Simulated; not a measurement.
# What r²SCAN and CCSD(T) cost for C5H4OS2

C5H4OS2 (SMILES O=c1ccscc1S) has 12 atoms, and is taken here as neutral and with spin multiplicity 1. A run at the CCSD(T)/def2-SVP level (140 basis functions) finished in 20 s, on 4 threads of an Arm Neoverse V2.

Neighbour distances include: C–S 1.71 to 1.75 Å, C–O 1.24 Å, C–C 1.36 to 1.49 Å, S–H 1.38 Å. Single points, run with an electronic-structure code. Each one ran with 4 threads of an Arm Neoverse V2.
- MP2 (def2-TZVPP, 326 functions; 16 frozen orbitals): 8.7 s; energy −1063.04596 hartree, correlation energy −1.36489 hartree
- CCSD(T) (def2-SVP, 140 functions; 16 frozen orbitals): 20 s; energy −1062.28466 hartree, correlation energy −1.18809 hartree

No ratio is drawn from the two times, since the runs differ in settings.

Another geometry was used too. Neighbour distances include: C–S 1.71 to 1.75 Å, C–O 1.23 Å, C–C 1.34 to 1.47 Å, S–H 1.35 Å. Single point, computed with an electronic-structure code. Settings: def2-SVP (140 functions); no search from other starts. r²SCAN-D4 took 1.8 s on 4 threads of an Arm Neoverse V2. Result: energy −1063.88801 hartree.

The CCSD(T)/def2-SVP run was launched with `dft run input.yaml --threads 4 --pin off --max-ram 7830MiB --events-out events.jsonl --progress --plain --runs-dir runs`.

Each time is the wall time of a single run on a shared host, where other jobs can slow it. The times of the program are those of a development build of December 2026. Unless noted, its times include a search for a lower state from other starts. Results belong to these settings; their convergence is not shown here.
